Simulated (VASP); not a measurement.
# Timings for Ca2CdTl: PBE, r²SCAN and more

The system is a crystal of composition Ca2CdTl. A run at the r²SCAN level (4 atoms, 3×1×1 k mesh) needed 39 s in VASP, with 1 MPI rank on an Intel Xeon Platinum 8375C (Ice Lake).

Cell: 4 atoms, space group P4/mmm, edges of 3.872, 3.872 and 7.541 Å, angles of 90°, 28.27 Å³ per atom. Single points with forces, stress and fields on a grid, computed with VASP 6.6.1. Settings: no spin polarisation. Each one ran with 1 MPI rank on an Intel Xeon Platinum 8375C (Ice Lake).

| Method | Basis | k mesh | Gap (eV) | Pressure (GPa) | Largest force (eV/Å) | Wall time | Notes |
| --- | --- | --- | --- | --- | --- | --- | --- |
| PBE | PAW (Ca_sv, Cd, Tl_d), 500 eV | 4×4×2 | none | 1.6 | 0.293 | 26 s |  |
| revPBE | PAW (Ca_sv, Cd, Tl_d), 500 eV | 5×3×1 | none | 1.8 | 0.030 | 18 s | symmetry off |
| r²SCAN | PAW (Ca_sv, Cd, Tl_d), 550 eV | 3×1×1 | none | −1.1 | 0.966 | 39 s | symmetry off |

No ratio to PBE is drawn for r²SCAN, since the runs differ in settings. The time of r²SCAN includes a first step with PBE, which took 8.8 s.

Each step of the r²SCAN run was launched with `mpirun -np 1 vasp_std > vasp.out`.

Times are wall-clock times, each measured once on a host shared with other jobs, which makes it rough. The 3×1×1 and 5×3×1 meshes are coarse, and a denser one would cost more. Results belong to these settings; their convergence is not shown here.
